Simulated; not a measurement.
# SO3: results and run times by method

SO3 has 4 atoms, and is taken here as neutral and with spin multiplicity 1. A run at the r²SCAN-D4/def2-SVP level (60 basis functions) needed 1.3 s, on 1 thread of an Arm Neoverse V2. Every run below took under ten seconds.

Neighbour distances: S–O 1.49 Å, O–O 1.23 Å. No bond of normal length joins O2 and SO, which come within 1.68 Å. Single points, computed with an electronic-structure code. Each run used 1 thread of an Arm Neoverse V2.
- r²SCAN-D4 (def2-SVP, 60 functions; no search from other starts): 1.3 s; energy −623.17215 hartree
- HF (STO-3G, 24 functions): 0.28 s; energy −614.40186 hartree

No cost ratio is given, since the runs differ in settings.

The r²SCAN-D4/def2-SVP run was launched with `dft run input.yaml --threads 1 --pin off --max-ram 2610MiB --events-out events.jsonl --progress --plain --runs-dir runs`.

Times are wall-clock times, each measured once on a host shared with other jobs, which makes it rough. The times of the program are those of a development build of December 2026. Unless noted, its times include a search for a lower state from other starts. The results hold for the settings shown, and need not be converged.
